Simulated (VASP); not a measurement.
# How long does r²SCAN take for Co14P?

The system is a supercell of composition Co14P. A run at the r²SCAN level (15 atoms, 4×4×2 k mesh) needed 81 min in VASP, with 1 MPI rank on an Intel Xeon.

Cell: 15 atoms, edges of 4.985, 4.985 and 8.065 Å, angles of 90°, 90° and 120°, 11.57 Å³ per atom. Single points with forces, stress and populations, computed with VASP 6.6.1. Settings: a 4×4×2 k mesh; spin-polarised. Hardware for each run: 1 MPI rank on an Intel Xeon.
- PBE (plane waves to 520 eV with PAW (Co, P)): 23 min; no gap, pressure −3.1 GPa, largest force 0.027 eV/Å, net moment 21.57 μB
- PBEsol (plane waves to 520 eV with PAW (Co, P)): 23 min; no gap, pressure −12.1 GPa, largest force 0.096 eV/Å, net moment 21.34 μB
- r²SCAN (plane waves to 580 eV with PAW (Co, P); also fields on a grid): 81 min; no gap, pressure −4.2 GPa, largest force 0.438 eV/Å, net moment 25.18 μB

No ratio to PBE is drawn for r²SCAN, since the runs differ in settings. The time of r²SCAN includes a first step with PBE, which took 21 min.

Each step of the r²SCAN run was launched with `mpirun -np 1 vasp_std > vasp.out`.

Each time is the wall time of a single run on a host shared with other jobs, which makes it rough. Results belong to these settings; their convergence is not shown here.
